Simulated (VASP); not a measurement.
# Sr2MoNiO6: results and run times by method

The system is a slab of composition Sr2MoNiO6. A run at the r²SCAN level (10 atoms, 4×4×1 shifted k mesh) needed 22 min in VASP, with 1 MPI rank on an AMD EPYC (Zen 5).

Cell: 10 atoms, edges of 5.523, 7.980 and 9.832 Å, angles of 90°, 90° and 90.2°. Single point with forces and stress, computed with VASP 6.6.1. Settings: plane waves to 520 eV with PAW (Mo_sv, Ni, O, Sr_sv); a 3×3×1 shifted k mesh; no spin polarisation. RPBE took 4.1 min with 1 MPI rank on an AMD EPYC (Zen 5). Result: gap 0.04 eV, largest force 7.400 eV/Å.

The forces show that the atoms are well away from equilibrium.

Another structure of this composition: 10 atoms, edges of 5.470, 5.345 and 14.376 Å, angles of 90°, 90° and 91.1°. Single point with forces, stress and fields on a grid, computed with VASP 6.6.1. Settings: plane waves to 580 eV with PAW (Mo_sv, Ni, O, Sr_sv); a 4×4×1 shifted k mesh; no spin polarisation. r²SCAN took 22 min with 1 MPI rank on an AMD EPYC (Zen 5). Result: no gap, largest force 5.933 eV/Å.

The forces show that the atoms are well away from equilibrium. The time of r²SCAN includes a first step with PBE, which took 8.4 min.

Each step of the r²SCAN run was launched with `mpirun -np 1 vasp_std > vasp.out`.

Times are wall-clock times, each measured once on a host shared with other jobs, which makes it rough. Gaps lie between the cell's highest filled and lowest empty level on the k mesh. The results hold for the settings shown, and need not be converged.
